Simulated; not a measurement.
# Timings for C2H5AlBClO: PBE and PBE0-DH

C2H5AlBClO has 11 atoms, and is taken here with a charge of −1 and with spin multiplicity 2. A run at the PBE0-DH/cc-pVDZ level (117 basis functions) needed 5.5 s, on 4 threads of an Arm Neoverse V1. Every run below took under a minute.

Neighbour distances include: Al–Cl 2.45 Å, B–Cl 1.93 Å, Al–C 2.00 Å, C–O 1.27 to 1.52 Å. Single points with forces, computed with an electronic-structure code. Settings: unrestricted. Each one ran with 4 threads of an Arm Neoverse V1.
- PBE-D3(BJ) (def2-TZVP, 228 functions; density fitting): 13 s; energy −881.46470 hartree
- PBE0-DH (cc-pVDZ, 117 functions; 14 frozen orbitals): 5.5 s; energy −881.38712 hartree

No cost ratio is given, since the runs differ in settings.

The PBE0-DH/cc-pVDZ run was launched with `dft run in.yaml --threads 4 --pin off --events-out ev --progress --plain --max-ram 10444MiB`.

Times are wall-clock times, each measured once on a host shared with other jobs, which makes it rough. The program was a development build of December 2026, and later builds may differ in speed. Unless noted, its times include a search for a lower state from other starts. The results hold for the settings shown, and need not be converged.
